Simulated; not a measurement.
# C2H6BrSn: results and run times by method

C2H6BrSn (SMILES [CH3][Sn+]([CH3])[Br]) has 10 atoms, and is taken here with a charge of +1 and with spin multiplicity 3, which need not be its ground state. A run at the PBE0/def2-TZVPD level (241 basis functions) finished in 33 s, on 2 threads of an Arm Neoverse V2. Every run below took under a minute.

Neighbour distances: Sn–Br 2.45 Å, Sn–C 2.14 Å, C–H 1.10 Å. Single point, computed with an electronic-structure code. Settings: def2-TZVPD (241 functions); unrestricted; core potential. PBE0 took 33 s on 2 threads of an Arm Neoverse V2. Result: energy −2867.55484 hartree.

Another geometry was used too. Neighbour distances: Sn–Br 2.49 Å, Sn–C 2.26 Å, C–H 1.09 Å. Single point, run with an electronic-structure code. Settings: def2-SVP (116 functions); unrestricted; no search from other starts; core potential. r²SCAN-D4 took 4.2 s on 2 threads of an Arm Neoverse V2. Result: energy −2867.56174 hartree.

The PBE0/def2-TZVPD run was launched with `dft run input.yaml --threads 2 --pin off --max-ram 4350MiB --events-out events.jsonl --progress --plain --runs-dir runs`.

Each time is the wall time of a single run on a shared host, where other jobs can slow it. The times of the program are those of a development build of December 2026. Unless noted, its times include a search for a lower state from other starts. Results belong to these settings; their convergence is not shown here.
